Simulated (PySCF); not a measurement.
# The cost of calculations on C4H5EuO

C4H5EuO has 11 atoms, and is taken here as neutral and with spin multiplicity 1. A run at the B3LYP level (128 basis functions) needed 9.0 s in PySCF, on 2 threads of an Arm Neoverse V1, building on an earlier run. Every run below took under a minute.

Neighbour distances include: Eu–O 2.08 Å, Eu–C 2.41 to 2.66 Å, C–C 1.43 to 1.51 Å, O–H 0.97 Å. Single points with forces, computed with PySCF 2.14.0. Settings: Eu lcecp-1-SVP with ECP52, C def2-SVP, H def2-SVP, O def2-SVP (128 functions); density fitting; 6 f electrons in the core, outside the multiplicity; started from an earlier run. Hardware for each run: 2 threads of an Arm Neoverse V1.

| Method | Energy (hartree) | HOMO–LUMO gap (eV) | Dipole (D) | Wall time |
| --- | --- | --- | --- | --- |
| BLYP | −265.64464 | 1.29 | 4.49 | 10 s |
| M06-L | −265.73983 | 2.16 | 5.73 | 16 s |
| B3LYP | −265.77233 | 2.44 | 5.09 | 9.0 s |
| CAM-B3LYP | −265.59872 | 4.57 | 5.67 | 13 s |

No ratio to BLYP is drawn for M06-L, B3LYP or CAM-B3LYP, because of a start from an earlier run.

The B3LYP run was launched with `OMP_NUM_THREADS=2 python run.py`.

Times are wall-clock times, each measured once on a host shared with other jobs, which makes it rough. The results hold for the settings shown, and need not be converged.
